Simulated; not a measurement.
The cost of calculations on Ge2Te

Ge2Te has 3 atoms, and is taken here as neutral and with spin multiplicity 3, which need not be its ground state. A run at the RPA@PBE/def2-TZVP level (146 basis functions) finished in 2.5 s, on 4 threads of an Intel Xeon Platinum 8488C (Sapphire Rapids), building on an earlier run.

Neighbour distances: Ge–Te 2.62 Å, Ge–Ge 2.43 Å. Single points, run with an electronic-structure code. Settings: def2-TZVP (146 functions); unrestricted; no search from other starts; core potential; started from an earlier run. Each run used 4 threads of an Intel Xeon Platinum 8488C (Sapphire Rapids).

Method     Energy (hartree)  Correlation energy (hartree)  Wall time  Notes
LDA        −4415.36800       –                             0.75 s
PBE-D4     −4421.43457       –                             1.2 s
B97M-V     −4421.24942       –                             4.4 s
r²SCAN-D4  −4422.14137       –                             2.9 s
B3LYP-D4   −4422.23891       –                             2.5 s
HSE06-D4   −4421.54650       –                             2.8 s
PBE0-D4    −4421.54585       –                             2.7 s
MP2        −4418.65407       −0.90009                      2.5 s      22 frozen orbitals
RPA@PBE    −4418.93436       −1.23990                      2.5 s      22 frozen orbitals

No ratio to PBE-D4 is drawn for the higher levels, because of a start from an earlier run.

The RPA@PBE run was launched with:
    dft run in.yaml --threads 4 --pin off --events-out ev --progress --plain --max-ram 3916MiB

Each time is the wall time of a single run on a shared host, where other jobs can slow it. The times of the program are those of a development build of December 2026. The results hold for the settings shown, and need not be converged.
